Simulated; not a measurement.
# Ta8N8F at 3 levels of theory: results, times and hardware

The system is a supercell of composition Ta8N8F. A run at the r²SCAN level (17 atoms, 4×4×4 k mesh) took 36 s, on 4 threads of an Intel Xeon Platinum 8488C (Sapphire Rapids).

Cell: 17 atoms, edges of 6.245 Å, angles of 60°, 10.13 Å³ per atom. Single points with forces, run with an electronic-structure code. Settings: a 4×4×4 k mesh; no spin polarisation. Hardware for each run: 4 threads of an Intel Xeon Platinum 8488C (Sapphire Rapids).
- LDA (plane waves to 420 eV with PAW (an earlier set)): 21 s; no gap, largest force 0.170 eV/Å
- PBEsol (plane waves to 420 eV with PAW (an earlier set)): 20 s; no gap, largest force 0.101 eV/Å
- r²SCAN (plane waves to 500 eV with PAW (an earlier set)): 36 s; no gap, largest force 0.243 eV/Å

No ratio to LDA is drawn for r²SCAN, since the runs differ in settings.

The r²SCAN run was launched with `dft run input.yaml --threads 4 --pin off --max-ram 9420MiB --backend cpu --events-out ev --progress --plain --runs-dir out`.

Times are wall-clock times, each measured once on a host shared with other jobs, which makes it rough. The times of the program are those of a development build of December 2026. Results belong to these settings; their convergence is not shown here.
